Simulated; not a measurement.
# BSiH4F at 6 levels of theory: results, times and hardware

BSiH4F has 7 atoms, and is taken here as neutral and with spin multiplicity 1. A run at the CCSD(T)/def2-TZVPP level (160 basis functions) took 32 s, on 2 threads of an Intel Xeon at 2.5 GHz.

Neighbour distances: Si–F 1.59 Å, B–Si 1.87 Å, Si–H 1.49 to 1.76 Å, B–H 1.19 to 1.34 Å. Single points, computed with an electronic-structure code. Settings: def2-TZVPP (160 functions). Each run used 2 threads of an Intel Xeon at 2.5 GHz.

| Method | Energy (hartree) | Correlation energy (hartree) | HOMO–LUMO gap (eV) | Wall time | Notes |
| --- | --- | --- | --- | --- | --- |
| PBE-D4 | −416.37282 | – | – | 3.6 s |  |
| r²SCAN-D4 | −416.57715 | – | – | 5.5 s |  |
| B3LYP-D4 | −416.70045 | – | – | 5.0 s |  |
| PBE0-D4 | −416.40773 | – | 6.39 | 5.5 s |  |
| ωB97M-V | −416.59207 | – | – | 14 s |  |
| CCSD(T) | −415.99241 | −0.54447 | – | 32 s | 7 frozen orbitals |

At the same numerical settings on the same kind of machine, r²SCAN-D4 took about 1.5 times as long as PBE-D4, ωB97M-V about 3.7 times and CCSD(T) about 8.8 times.

The CCSD(T) run was launched with `dft run in.yaml --threads 2 --pin off --events-out ev --progress --plain --max-ram 4352MiB`.

Times are wall-clock times, each measured once on a host shared with other jobs, which makes it rough. The times of the program are those of a development build of December 2026. Unless noted, its times include a search for a lower state from other starts. The results hold for the settings shown, and need not be converged.
